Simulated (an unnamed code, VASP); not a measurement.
# What PBE and r²SCAN cost for RbNdTe2

The system is a crystal of composition RbNdTe2. A run at the r²SCAN+U level (4 atoms, 5×5×5 k mesh) needed 2.5 h in VASP, with 1 MPI rank on an AMD EPYC (Zen 5).

Cell: 4 atoms, space group R-3m, edges of 8.802 Å, angles of 30.4°, 38.70 Å³ per atom. Single point with forces, stress, DOS, populations and fields on a grid, run with the unnamed code. Settings: plane waves to 420 eV with PAW; a 4×4×4 k mesh; no spin polarisation; PBE. Result: no gap, pressure 0.5 GPa, largest force 0.089 eV/Å.

Another cell: 4 atoms, space group R-3m, edges of 8.796 Å, angles of 30.4°, 38.70 Å³ per atom. Single point with forces, stress and populations, run with VASP 6.6.1. Settings: plane waves to 800 eV with PAW (Nd, Rb_sv, Te); a 5×5×5 k mesh; spin-polarised. r²SCAN+U (U = 1 eV on Nd) took 2.5 h with 1 MPI rank on an AMD EPYC (Zen 5). Result: gap 1.15 eV, pressure 1.4 GPa, largest force 0.326 eV/Å, net moment 3.00 μB.

The time of r²SCAN+U includes a first step with PBE, which took 92 min.

Each step of the r²SCAN+U run was launched with `mpirun -np 1 vasp_std > vasp.out`.

Each time is the wall time of a single run on a host shared with other jobs, which makes it rough. The unnamed code was a development build of December 2026. Gaps are read on the k mesh, which can miss the band edges. Some runs may not have reached the lowest state. The results hold for the settings shown, and need not be converged.
